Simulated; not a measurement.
# What r²SCAN and CCSD(T) cost for C4H6ClF

C4H6ClF (SMILES C=C(F)CCCl) has 12 atoms, and is taken here as neutral and with spin multiplicity 1. A run at the CCSD(T)/def2-SVP level (118 basis functions) finished in 6.3 s, on 2 threads of an Intel Xeon 6975P-C (Granite Rapids). Every run below took under ten seconds.

Neighbour distances: C–Cl 1.79 Å, C–F 1.34 Å, C–C 1.33 to 1.52 Å, C–H 1.09 to 1.11 Å. Single points, computed with an electronic-structure code. Each run used 2 threads of an Intel Xeon 6975P-C (Granite Rapids).
- MP2 (def2-TZVPP, 281 functions; 10 frozen orbitals): 5.1 s; energy −715.09698 hartree, correlation energy −1.10050 hartree
- CCSD(T) (def2-SVP, 118 functions; 10 frozen orbitals): 6.3 s; energy −714.48596 hartree, correlation energy −0.94589 hartree

No cost ratio is given, since the runs differ in settings.

Another geometry was used too. Neighbour distances: C–Cl 1.78 Å, C–F 1.36 Å, C–C 1.32 to 1.53 Å, C–H 1.07 to 1.09 Å. Single point, computed with an electronic-structure code. Settings: def2-SVP (118 functions); no search from other starts. r²SCAN-D4 took 1.1 s on 2 threads of an Intel Xeon 6975P-C (Granite Rapids). Result: energy −715.55145 hartree.

The CCSD(T)/def2-SVP run was launched with `dft run input.yaml --threads 2 --pin off --max-ram 4350MiB --events-out events.jsonl --progress --plain --runs-dir runs`.

Times are wall-clock times, each measured once on a host shared with other jobs, which makes it rough. The times of the program are those of a development build of December 2026. Unless noted, its times include a search for a lower state from other starts. The results hold for the settings shown, and need not be converged.
